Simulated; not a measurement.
# Timings for CHF4: PBE, CCSD(T) and more

CHF4 has 6 atoms, and is taken here as neutral and with spin multiplicity 2. A run at the CCSD(T)/def2-TZVPP level (169 basis functions) needed 2.8 min, on 4 threads of an Arm Neoverse V2. Every run below took under five minutes.

Neighbour distances: C–F 1.31 to 1.33 Å, F–H 0.92 Å. No bond of normal length joins CF3 and HF, which come within 2.13 Å. Single points, computed with an electronic-structure code. Settings: unrestricted. Each run used 4 threads of an Arm Neoverse V2.

| Method | Basis | Energy (hartree) | Correlation energy (hartree) | Wall time | Notes |
| --- | --- | --- | --- | --- | --- |
| LDA | def2-TZVPP (169 functions) | −435.32590 | – | 0.70 s |  |
| PBE-D4 | def2-TZVPP (169 functions) | −437.79421 | – | 1.4 s |  |
| B97M-V | def2-TZVPP (169 functions) | −438.05877 | – | 5.0 s |  |
| r²SCAN-D4 | def2-TZVPP (169 functions) | −438.03057 | – | 2.9 s |  |
| HF | STO-3G (26 functions) | −430.04716 | – | 0.10 s |  |
| B3LYP-D4 | def2-TZVPP (169 functions) | −438.21434 | – | 1.8 s |  |
| PBE0-D4 | def2-TZVPP (169 functions) | −437.79080 | – | 1.8 s |  |
| ωB97M-V | def2-TZVPP (169 functions) | −438.09862 | – | 5.5 s |  |
| PBE-QIDH | def2-TZVPP (169 functions) | −437.73462 | – | 2.8 s | 5 frozen orbitals |
| MP2 | def2-QZVPP (315 functions) | −437.62044 | −1.25089 | 9.0 s | 5 frozen orbitals |
| RPA@PBE | def2-TZVPP (169 functions) | −438.00134 | −1.71720 | 3.1 s | 5 frozen orbitals |
| CCSD(T) | def2-TZVPP (169 functions) | −437.53425 | −1.18403 | 2.8 min | 5 frozen orbitals |

No ratio to PBE-D4/def2-TZVPP is drawn for the higher levels, because of different settings or searches for a lower state.

The CCSD(T)/def2-TZVPP run was launched with `dft run in.yaml --threads 4 --pin off --events-out ev --progress --plain --max-ram 9574MiB`.

Times are wall-clock times, each measured once on a host shared with other jobs, which makes it rough. The times of the program are those of a development build of December 2026. Unless noted, its times include a search for a lower state from other starts. Results belong to these settings; their convergence is not shown here.
